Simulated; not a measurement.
# What PBE and HSE06 cost for AsS2

AsS2 has 3 atoms, and is taken here with a charge of +2 and with spin multiplicity 2. A run at the HSE06-D3(BJ)-ATM/def2-SVP level (68 basis functions) needed 1.3 s, on 4 threads of an Arm Neoverse V1. Every run below took under ten seconds.

Neighbour distances: As–S 2.02 to 2.23 Å, S–S 2.14 Å. The geometry need not be a minimum. Single point with forces, computed with an electronic-structure code. Settings: def2-SVP (68 functions); unrestricted; no search from other starts. HSE06-D3(BJ)-ATM took 1.3 s on 4 threads of an Arm Neoverse V1. Result: energy −3030.29925 hartree.

Another geometry was used too. Neighbour distances: As–S 2.12 to 2.14 Å, S–S 2.20 Å. The geometry need not be a minimum. Single point, run with an electronic-structure code. Settings: def2-TZVPP (132 functions); unrestricted. PBE-D3(BJ)-ATM took 1.3 s on 4 threads of an Arm Neoverse V1. Result: energy −3030.78132 hartree.

The HSE06-D3(BJ)-ATM/def2-SVP run was launched with `dft run in.yaml --threads 4 --pin off --events-out ev --progress --plain --max-ram 3916MiB`.

Each time is the wall time of a single run on a shared host, where other jobs can slow it. The program was a development build of December 2026, and later builds may differ in speed. Unless noted, its times include a search for a lower state from other starts. The results hold for the settings shown, and need not be converged.
